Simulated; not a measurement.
What LDA and CCSD(T) cost for C3H6Si

C3H6Si (SMILES C=C=C[SiH3]) has 10 atoms, and is taken here as neutral and with spin multiplicity 1. A run at the CCSD(T)/def2-TZVPP level (219 basis functions) needed 93 s, on 2 threads of an Arm Neoverse V1.

Neighbour distances: Si–C 1.86 Å, C–C 1.30 Å, Si–H 1.48 to 1.49 Å, C–H 1.08 to 1.09 Å. Single points, run with an electronic-structure code. Each one ran with 2 threads of an Arm Neoverse V1.

Method        Basis                       Energy (hartree)  Correlation energy (hartree)  HOMO–LUMO gap (eV)  Dipole (D)  Wall time  Notes
LDA           def2-TZVPP (219 functions)  −405.12341        –                             5.20                –           1.6 s
revPBE-D4     def2-TZVPP (219 functions)  −407.33602        –                             5.23                –           2.6 s
B97M-V        def2-TZVPP (219 functions)  −407.33878        –                             5.70                –           12 s
r²SCAN-D4     def2-TZVPP (219 functions)  −407.30733        –                             5.64                0.57        6.5 s      also forces
CAM-B3LYP-D4  def2-TZVPP (219 functions)  −407.34906        –                             9.83                –           4.0 s
HSE06-D4      def2-TZVPP (219 functions)  −407.12547        –                             6.56                –           3.8 s
PBE0-D4       def2-TZVPP (219 functions)  −407.13967        –                             7.34                –           3.3 s
B2PLYP        def2-TZVPP (219 functions)  −407.17604        –                             –                   –           6.5 s      8 frozen orbitals
MP2           def2-QZVPP (421 functions)  −406.67429        −0.63696                      –                   –           24 s       8 frozen orbitals
RPA@PBE       def2-TZVPP (219 functions)  −407.01531        −1.03797                      –                   –           6.0 s      8 frozen orbitals
CCSD(T)       def2-TZVPP (219 functions)  −406.69431        −0.67107                      –                   –           93 s       8 frozen orbitals

On like hardware and at like settings, B2PLYP/def2-TZVPP took about 4.2 times as long as LDA/def2-TZVPP, RPA@PBE/def2-TZVPP about 3.9 times and CCSD(T)/def2-TZVPP about 60 times. No ratio to LDA/def2-TZVPP is drawn for r²SCAN-D4/def2-TZVPP or MP2/def2-QZVPP, since the runs differ in settings.

The CCSD(T)/def2-TZVPP run was launched with:
    dft run in.yaml --threads 2 --pin off --events-out ev --progress --plain --max-ram 4352MiB

Times are wall-clock times, each measured once on a host shared with other jobs, which makes it rough. The program was a development build of December 2026, and later builds may differ in speed. Unless noted, its times include a search for a lower state from other starts. Results belong to these settings; their convergence is not shown here.
